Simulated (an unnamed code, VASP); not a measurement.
# Yb: results and run times by method

The system is a crystal of composition Yb. A relaxation of cell and atoms at the r²SCAN level (1 atom, 7×7×7 k mesh) took 63 min in VASP, with 1 MPI rank on an Intel Xeon.

Starting cell: 1 atom, space group Pm-3m, edges of 3.220 Å, angles of 90°, 33.37 Å³ per atom. Relaxation of cell and atoms, computed with the unnamed code. Settings: plane waves to 420 eV with PAW; a 10×10×10 k mesh; no spin polarisation; PBE. Result: relaxed volume 38.87 Å³/atom, no gap.

Starting cell: 1 atom, space group Pm-3m, edges of 3.570 Å, angles of 90°, 45.50 Å³ per atom. Relaxation of cell and atoms, computed with VASP 6.6.1. Settings: plane waves to 800 eV with PAW (Yb); a 7×7×7 k mesh; no spin polarisation. r²SCAN took 63 min with 1 MPI rank on an Intel Xeon. Result: relaxed volume 34.37 Å³/atom.

The time of r²SCAN includes a first relaxation with PBE, which took 40 min.

Each step of the r²SCAN run was launched with `mpirun -np 1 vasp_std > vasp.out`.

Times are wall-clock times, each measured once on a host shared with other jobs, which makes it rough. The results hold for the settings shown, and need not be converged.
